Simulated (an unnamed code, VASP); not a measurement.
Timings for MoGa3: PBE and r²SCAN

The system is a crystal of composition MoGa3. A run at the r²SCAN level (4 atoms, 5×5×5 k mesh) needed 62 s in VASP, with 1 MPI rank on an Intel Xeon.

Starting cell: 4 atoms, space group Pm-3m, edges of 4.458 Å, angles of 90°, 22.14 Å³ per atom. Relaxation of cell and atoms, computed with the unnamed code. Settings: plane waves to 420 eV with PAW; a 5×5×5 k mesh; no spin polarisation; PBE. Result: relaxed volume 30.23 Å³/atom, no gap.

Another cell: 4 atoms, space group Pm-3m, edges of 3.995 Å, angles of 90°, 15.94 Å³ per atom. Single point with fields on a grid, run with VASP 6.6.1. Settings: plane waves to 550 eV with PAW (Ga_d, Mo_sv); a 5×5×5 k mesh; no spin polarisation. r²SCAN took 62 s with 1 MPI rank on an Intel Xeon. Result: no gap, pressure −6.3 GPa.

The time of r²SCAN includes a first step with PBE, which took 15 s.

Each step of the r²SCAN run was launched with:
    mpirun -np 1 vasp_std > vasp.out

Each time is the wall time of a single run on a shared host, where other jobs can slow it. The results hold for the settings shown, and need not be converged.
